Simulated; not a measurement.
# Timings for GaAl15O24: PBE, HSE06 and more

The system is a supercell of composition GaAl15O24. A run at the HSE06 level (40 atoms, 1×1×1 shifted k mesh) needed 18 s, on 8 threads of an AMD EPYC 7R43 (Zen 3), building on an earlier run. Every run below took under a minute.

Cell: 40 atoms, edges of 5.181, 10.361 and 10.361 Å, angles of 55.3°, 8.76 Å³ per atom. Single points with forces, run with an electronic-structure code. Settings: a 1×1×1 shifted k mesh; no spin polarisation. Each run used 8 threads of an AMD EPYC 7R43 (Zen 3).

| Method | Basis | Gap (eV) | Largest force (eV/Å) | Wall time | Notes |
| --- | --- | --- | --- | --- | --- |
| PBE | PAW (an earlier set), 550 eV | 6.32 | 0.005 | 2.8 s |  |
| r²SCAN | PAW (an earlier set), 500 eV | 7.14 | 0.136 | 4.0 s |  |
| HSE06 | PAW (an earlier set), 420 eV | 8.27 | 0.144 | 18 s | started from an earlier run; also populations and analysis of states |

No ratio to PBE is drawn for r²SCAN or HSE06, since the runs differ in settings.

The HSE06 run was launched with `dft run input.yaml --threads 8 --pin off --max-ram 18841MiB --backend cpu --events-out ev --progress --plain --runs-dir out`.

Times are wall-clock times, each measured once on a host shared with other jobs, which makes it rough. The program was a development build of December 2026, and later builds may differ in speed. Gaps lie between the cell's highest filled and lowest empty level on the k mesh. The 1×1×1 mesh is coarse, and a denser one would cost more. Results belong to these settings; their convergence is not shown here.
